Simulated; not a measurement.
# How long does HSE06 take for Na8Ta8AgO24?

The system is a supercell of composition Na8Ta8AgO24 with a charge of +1 per cell. A run at the HSE06 level (41 atoms, 1×1×1 shifted k mesh) needed 91 s, on 7 threads of an Arm Neoverse V2. Every run below took under five minutes.

Cell: 41 atoms, edges of 7.890 Å, angles of 90°, 11.98 Å³ per atom. Single points with forces, populations and analysis of states, run with an electronic-structure code. Settings: a 1×1×1 shifted k mesh; no spin polarisation; symmetry off. Each run used 7 threads of an Arm Neoverse V2.
- r²SCAN (plane waves to 500 eV with PAW): 15 s; gap 2.72 eV, largest force 0.195 eV/Å
- HSE06 (plane waves to 420 eV with PAW): 91 s; gap 3.79 eV, largest force 0.292 eV/Å

No ratio is drawn from the two times, since the runs differ in settings.

The HSE06 run was launched with `dft run in.yaml --threads 7 --pin off --max-ram 13300MiB --runs-dir r --events-out ev --progress --plain`.

Times are wall-clock times, each measured once on a host shared with other jobs, which makes it rough. The times of the program are those of a development build of December 2026. Gaps lie between the cell's highest filled and lowest empty level on the k mesh. The 1×1×1 mesh is coarse, and a denser one would cost more. The results hold for the settings shown, and need not be converged.
